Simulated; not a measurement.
CH5MgSi at 2 levels of theory: results, times and hardware

CH5MgSi (SMILES [CH][SiH2][MgH2-]) has 8 atoms, and is taken here with a charge of −1 and with spin multiplicity 3, which need not be its ground state. A run at the r²SCAN-D4/def2-SVPD level (105 basis functions) finished in 2.9 s, on 2 threads of an Arm Neoverse V1. Every run below took under ten seconds.

Neighbour distances include: Mg–Si 2.56 Å, Si–C 1.80 Å, Si–H 1.52 Å, Mg–H 1.79 Å. Single points, computed with an electronic-structure code. Settings: unrestricted. Each one ran with 2 threads of an Arm Neoverse V1.

Method     Basis                      Energy (hartree)  Wall time  Notes
r²SCAN-D4  def2-SVPD (105 functions)  −530.29432        2.9 s      no search from other starts
HF         STO-3G (28 functions)      −522.70938        0.10 s

No ratio is drawn from the two times, since the runs differ in settings.

The r²SCAN-D4/def2-SVPD run was launched with:
    dft run input.yaml --threads 2 --pin off --max-ram 4350MiB --events-out events.jsonl --progress --plain --runs-dir runs

Each time is the wall time of a single run on a host shared with other jobs, which makes it rough. The program was a development build of December 2026, and later builds may differ in speed. Unless noted, its times include a search for a lower state from other starts. Results belong to these settings; their convergence is not shown here.
